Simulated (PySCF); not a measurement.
# Timings for C3BiN3: BLYP, PBE0 and more

C3BiN3 has 7 atoms, and is taken here with a charge of +2 and with spin multiplicity 1. A run at the PBE0 level (110 basis functions) took 11 s in PySCF, on 2 threads of an Intel Xeon at 2.7 GHz, building on an earlier run.

Neighbour distances: Bi–N 2.27 Å, C–N 1.20 Å. Single points with forces, run with PySCF 2.14.0. Settings: Bi def2-SVP with ECP60, N def2-SVP, C def2-SVP (110 functions); density fitting; started from an earlier run. Hardware for each run: 2 threads of an Intel Xeon at 2.7 GHz.
- BLYP: 60 s; energy −491.84542 hartree, HOMO–LUMO gap 0.52 eV
- revPBE: 75 s; energy −491.92892 hartree, HOMO–LUMO gap 0.56 eV
- PBE0: 11 s; energy −491.50433 hartree, HOMO–LUMO gap 1.39 eV
- TPSSh: 16 s; energy −491.81990 hartree, HOMO–LUMO gap 0.92 eV

No ratio to BLYP is drawn for PBE0 or TPSSh, because of a start from an earlier run.

The PBE0 run was launched with `OMP_NUM_THREADS=2 python run.py`.

Times are wall-clock times, each measured once on a shared host, where other jobs can slow it. The results hold for the settings shown, and need not be converged.
